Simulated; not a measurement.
# GeSiH4Cl at 6 levels of theory: results, times and hardware

GeSiH4Cl has 7 atoms, and is taken here as neutral and with spin multiplicity 2. A run at the MP2/def2-SVP level (88 basis functions) needed 1.7 s, on 1 thread of an Arm Neoverse V2. Every run below took under a minute.

Neighbour distances: Ge–Si 2.41 Å, Si–Cl 2.10 Å, Ge–H 1.54 to 1.55 Å, Si–H 1.50 Å. Single points, run with an electronic-structure code. Settings: def2-SVP (88 functions); unrestricted. Each one ran with 1 thread of an Arm Neoverse V2.

| Method | Energy (hartree) | Correlation energy (hartree) | Wall time | Notes |
| --- | --- | --- | --- | --- |
| PBE | −2827.93394 | – | 2.9 s |  |
| r²SCAN | −2828.53941 | – | 7.5 s |  |
| HF | −2825.63489 | – | 1.9 s |  |
| B3LYP | −2828.67780 | – | 5.1 s |  |
| ωB97M-V | −2828.42199 | – | 20 s |  |
| MP2 | −2826.08186 | −0.44698 | 1.7 s | 19 frozen orbitals |

No ratio to PBE is drawn for the higher levels, because of different settings or searches for a lower state.

The MP2 run was launched with `dft run input.yaml --threads 1 --pin off --max-ram 3480MiB --events-out events.jsonl --progress --plain --runs-dir runs`.

Times are wall-clock times, each measured once on a shared host, where other jobs can slow it. The program was a development build of December 2026, and later builds may differ in speed. Unless noted, its times include a search for a lower state from other starts. Results belong to these settings; their convergence is not shown here.
